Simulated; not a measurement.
# The cost of calculations on C6H5BF6O3

C6H5BF6O3 (SMILES C[B-]1(O)OC(C(F)(F)F)=CC(C(F)(F)F)=[O+]1) has 21 atoms, and is taken here as neutral and with spin multiplicity 1. A run at the CCSD(T)/def2-TZVPP level (566 basis functions) took 1.9 min, on one NVIDIA H100 GPU and 11 threads of an AMD EPYC 7R13 (Zen 3). Every run below took under five minutes.

Neighbour distances include: C–F 1.33 Å, C–O 1.26 Å, B–O 1.38 to 1.59 Å, C–C 1.39 to 1.53 Å. Single points, run with an electronic-structure code. Hardware for each run: one NVIDIA H100 GPU and 11 threads of an AMD EPYC 7R13 (Zen 3).

| Method | Basis | Energy (hartree) | Correlation energy (hartree) | HOMO–LUMO gap (eV) | Dipole (D) | Wall time | Notes |
| --- | --- | --- | --- | --- | --- | --- | --- |
| BLYP-D4 | def2-TZVPP (566 functions) | −1081.67217 | – | 2.83 | – | 2.5 s |  |
| revPBE-D4 | def2-TZVPP (566 functions) | −1081.51412 | – | 2.85 | – | 2.5 s |  |
| B97M-V | def2-TZVPP (566 functions) | −1081.55374 | – | 3.29 | – | 3.1 s |  |
| r²SCAN-D4 | def2-TZVPP (566 functions) | −1081.32798 | – | 3.13 | 2.71 | 2.8 s | also forces |
| BHLYP-D4 | def2-TZVPP (566 functions) | −1081.34640 | – | 6.96 | – | 2.2 s |  |
| HSE06-D4 | def2-TZVPP (566 functions) | −1080.66875 | – | 4.07 | – | 2.4 s |  |
| PBE0-D4 | def2-TZVPP (566 functions) | −1080.71695 | – | 4.85 | – | 2.3 s |  |
| PBE-QIDH | def2-TZVPP (566 functions) | −1080.55396 | – | – | – | 3.5 s | 16 frozen orbitals |
| MP2 | def2-QZVPP (1062 functions) | −1080.13204 | −3.49316 | – | – | 7.0 s | 16 frozen orbitals |
| RPA@PBE | def2-TZVPP (566 functions) | −1081.28059 | −4.88846 | – | – | 4.0 s | 16 frozen orbitals |
| CCSD(T) | def2-TZVPP (566 functions) | −1079.96595 | −3.37302 | – | – | 1.9 min | 16 frozen orbitals |

No ratio to BLYP-D4/def2-TZVPP is drawn for the higher levels, because of different settings or a GPU on a shared host.

The CCSD(T)/def2-TZVPP run was launched with `dft run in.yaml --threads 11 --pin off --events-out ev --progress --plain --max-ram 110592MiB --backend cuda --devices 0, --max-vram 75GiB`.

Times are wall-clock times, each measured once on a shared host, where other jobs can slow it. The times of the program are those of a development build of December 2026. Unless noted, its times include a search for a lower state from other starts. The results hold for the settings shown, and need not be converged.
